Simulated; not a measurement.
# BSi30C32 at 2 levels of theory: results, times and hardware

The system is a supercell of composition BSi30C32 with a charge of −1 per cell. A run at the HSE06 level (63 atoms, 1×1×1 shifted k mesh) needed 17 s, on one NVIDIA H100 GPU and 4 threads of an AMD EPYC 7R13 (Zen 3).

Cell: 63 atoms, edges of 8.714 Å, angles of 90°, 10.50 Å³ per atom. Single point with forces, populations and analysis of states, run with an electronic-structure code. Settings: plane waves to 420 eV with PAW; a 1×1×1 shifted k mesh; no spin polarisation; symmetry off. HSE06 took 17 s on one NVIDIA H100 GPU and 4 threads of an AMD EPYC 7R13 (Zen 3). Result: largest force 0.391 eV/Å.

At one k point in this cell, the results of HSE06 may be off.

Starting cell: 63 atoms, edges of 8.714 Å, angles of 90°, 10.50 Å³ per atom. Its atoms' positions may differ from those above. Relaxation of the atoms, computed with an electronic-structure code. Further output: populations. Settings: plane waves to 420 eV with PAW; a 1×1×1 shifted k mesh; no spin polarisation; symmetry off. PBEsol took 8.8 s on one NVIDIA H100 GPU and 4 threads of an AMD EPYC 7R13 (Zen 3). Result: gap 0.06 eV.

The HSE06 run was launched with `dft run in.yaml --threads 4 --pin off --max-ram 42750MiB --runs-dir r --events-out ev --progress --plain --backend cuda --devices 0, --max-vram 37GiB`.

Each time is the wall time of a single run on a shared host, where other jobs can slow it. Other jobs may have used the GPU too. The program was a development build of December 2026, and later builds may differ in speed. Gaps lie between the cell's highest filled and lowest empty level on the k mesh. The 1×1×1 mesh is coarse, and a denser one would cost more. Results belong to these settings; their convergence is not shown here.
